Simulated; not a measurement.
Rb4I3 at 7 levels of theory: results, times and hardware

Rb4I3 has 7 atoms, and is taken here as neutral and with spin multiplicity 2. A run at the RPA@PBE/def2-TZVP level (282 basis functions) took 48 s, on 4 threads of an Arm Neoverse V2, building on an earlier run. Every run below took under a minute.

Neighbour distances: Rb–I 3.43 to 3.71 Å, Rb–Rb 4.19 to 5.16 Å. Single points, run with an electronic-structure code. Settings: def2-TZVP (282 functions); unrestricted; no search from other starts; core potential; started from an earlier run. Hardware for each run: 4 threads of an Arm Neoverse V2.

Method     Energy (hartree)  Correlation energy (hartree)  Dipole (D)  Wall time  Notes
BLYP-D4    −989.56442        –                             –           19 s
PBE-D4     −989.81612        –                             8.66        17 s       also forces
r²SCAN-D4  −990.27425        –                             –           37 s
LC-ωPBE    −990.08144        –                             –           23 s
PBE0-D4    −989.90402        –                             –           24 s
MP2        −987.36824        −1.79137                      –           25 s       12 frozen orbitals
RPA@PBE    −987.85587        −2.32076                      –           48 s       12 frozen orbitals

No ratio to PBE-D4 is drawn for the higher levels, since the runs differ in settings.

The RPA@PBE run was launched with:
    dft run in.yaml --threads 4 --pin off --events-out ev --progress --plain --max-ram 4787MiB

Times are wall-clock times, each measured once on a shared host, where other jobs can slow it. The program was a development build of December 2026, and later builds may differ in speed. Results belong to these settings; their convergence is not shown here.
